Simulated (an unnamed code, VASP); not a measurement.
# What PBE and PBE0 cost for K2NaInP2

The system is a crystal of composition K2NaInP2. A run at the PBE0 level (12 atoms, 2×2×2 k mesh) finished in 6.7 min in VASP, with 4 MPI ranks on an Intel Xeon 6975P-C (Granite Rapids).

Starting cell: 12 atoms, space group Ibam, edges of 8.803 Å, angles of 135.6°, 64.4° and 135.8°, 27.34 Å³ per atom. Relaxations of cell and atoms, run with the unnamed code. Settings: no spin polarisation.

| Method | Basis | k mesh | Relaxed volume (Å³/atom) | Gap (eV) |
| --- | --- | --- | --- | --- |
| PBE-D3(BJ) | PAW, 420 eV | 6×6×6 | 26.47 | 1.22 |
| r²SCAN | PAW (an earlier set), 500 eV | 4×4×4 | 27.39 | 1.58 |

Another cell: 12 atoms, space group Ibam, edges of 8.815 Å, angles of 135.8°, 64.3° and 135.8°, 27.39 Å³ per atom. Single point with forces and stress, run with VASP 6.6.1. Settings: plane waves to 400 eV with PAW (In_d, K_sv, Na_pv, P); a 2×2×2 k mesh; no spin polarisation. PBE0 (PRECFOCK = Fast) took 6.7 min with 4 MPI ranks on an Intel Xeon 6975P-C (Granite Rapids). Result: gap 2.55 eV, pressure −0.2 GPa, largest force 0.101 eV/Å.

The time of PBE0 includes a first step with PBE, which took 29 s.

Each step of the PBE0 run was launched with `mpirun -np 4 vasp_std > vasp.out`.

Times are wall-clock times, each measured once on a shared host, where other jobs can slow it. The unnamed code was a development build of December 2026. Gaps are read on the k mesh, which can miss the band edges. The results hold for the settings shown, and need not be converged.
